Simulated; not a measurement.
# The cost of calculations on C4H8Cl2

C4H8Cl2 has 14 atoms, and is taken here with a charge of +1 and with spin multiplicity 2. A run at the CCSD(T)/def2-TZVPP level (320 basis functions) finished in 78 s, on one NVIDIA H100 GPU and 2 threads of an AMD EPYC 7R13 (Zen 3). Every run below took under five minutes.

Neighbour distances: C–Cl 1.78 to 1.80 Å, C–C 1.51 to 1.52 Å, C–H 1.09 to 1.10 Å. Single points, computed with an electronic-structure code. Settings: unrestricted. Each run used one NVIDIA H100 GPU and 2 threads of an AMD EPYC 7R13 (Zen 3).

| Method | Basis | Energy (hartree) | Correlation energy (hartree) | Wall time | Notes |
| --- | --- | --- | --- | --- | --- |
| PBE-D4 | def2-TZVPP (320 functions) | −1076.79791 | – | 23 s |  |
| r²SCAN-D4 | def2-TZVPP (320 functions) | −1077.22028 | – | 21 s |  |
| B3LYP-D4 | def2-TZVPP (320 functions) | −1077.42117 | – | 18 s |  |
| PBE0-D4 | def2-TZVPP (320 functions) | −1076.87940 | – | 11 s |  |
| ωB97M-V | def2-TZVPP (320 functions) | −1077.21383 | – | 14 s |  |
| B2PLYP | def2-TZVPP (320 functions) | −1076.94774 | – | 27 s | 14 frozen orbitals |
| MP2 | def2-QZVPP (608 functions) | −1076.00098 | −1.11454 | 33 s | 14 frozen orbitals |
| CCSD(T) | def2-TZVPP (320 functions) | −1076.01923 | −1.16569 | 78 s | 14 frozen orbitals |

No ratio to PBE-D4/def2-TZVPP is drawn for the higher levels, because of different settings or searches for a lower state. The T1 diagnostic reaches 0.051, so coupled cluster is less dependable here than usual.

The CCSD(T)/def2-TZVPP run was launched with `dft run in.yaml --threads 2 --pin off --events-out ev --progress --plain --max-ram 32768MiB --backend cuda --devices 0, --max-vram 18GiB`.

Each time is the wall time of a single run on a shared host, where other jobs can slow it. Other jobs may have used the GPU too. The times of the program are those of a development build of December 2026. Unless noted, its times include a search for a lower state from other starts. The results hold for the settings shown, and need not be converged.
